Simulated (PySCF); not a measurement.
# C4H11ClSi: results and run times by method

C4H11ClSi (SMILES C[SiH2]C(C)(C)Cl) has 17 atoms, and is taken here as neutral and with spin multiplicity 1. An NMR calculation at the PBE0/pcSseg-1 level (171 basis functions) needed 37 s in PySCF, on 1 thread of an Arm Neoverse N1. Every run below took under a minute.

Neighbour distances include: C–Cl 1.83 Å, Si–C 1.87 to 1.91 Å, C–C 1.52 Å, Si–H 1.49 to 1.50 Å. NMR calculations, run with PySCF 2.14.0 (with in-house routines). Settings: pcSseg-1 (171 functions); density fitting. Hardware for each run: 1 thread of an Arm Neoverse N1.
- KT2: 45 s; mean C shielding 153.4 ppm, mean H shielding 29.42 ppm, HOMO–LUMO gap 5.93 eV
- PBE0 (continuum solvent, chloroform; also field gradients): 37 s; mean C shielding 155.7 ppm, mean H shielding 29.52 ppm, HOMO–LUMO gap 8.31 eV

No cost ratio is given, since the runs differ in settings.

Each time is the wall time of a single run on a shared host, where other jobs can slow it. The results hold for the settings shown, and need not be converged.
